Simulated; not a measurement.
# CH3ClOZn at 2 levels of theory: results, times and hardware

CH3ClOZn has 7 atoms, and is taken here with a charge of +1 and with spin multiplicity 2. A run at the CAM-B3LYP-D3(BJ)/STO-3G level (40 basis functions) took 23 s, on 4 threads of an AMD EPYC 7R43 (Zen 3).

Neighbour distances: Zn–Cl 2.08 Å, Zn–O 1.76 Å, C–O 1.40 Å, C–H 1.09 to 1.10 Å. Single points, run with an electronic-structure code. Settings: STO-3G (40 functions); unrestricted. Each one ran with 4 threads of an AMD EPYC 7R43 (Zen 3).

| Method | Energy (hartree) | Wall time | Notes |
| --- | --- | --- | --- |
| CAM-B3LYP-D3(BJ) | −2327.33574 | 23 s |  |
| ωB97X | −2327.39246 | 4.9 s | also forces |

No cost ratio is given, since the runs differ in settings.

The CAM-B3LYP-D3(BJ) run was launched with `dft run in.yaml --threads 4 --pin off --events-out ev --progress --plain --max-ram 10444MiB`.

Times are wall-clock times, each measured once on a shared host, where other jobs can slow it. The program was a development build of December 2026, and later builds may differ in speed. Unless noted, its times include a search for a lower state from other starts. Results belong to these settings; their convergence is not shown here.
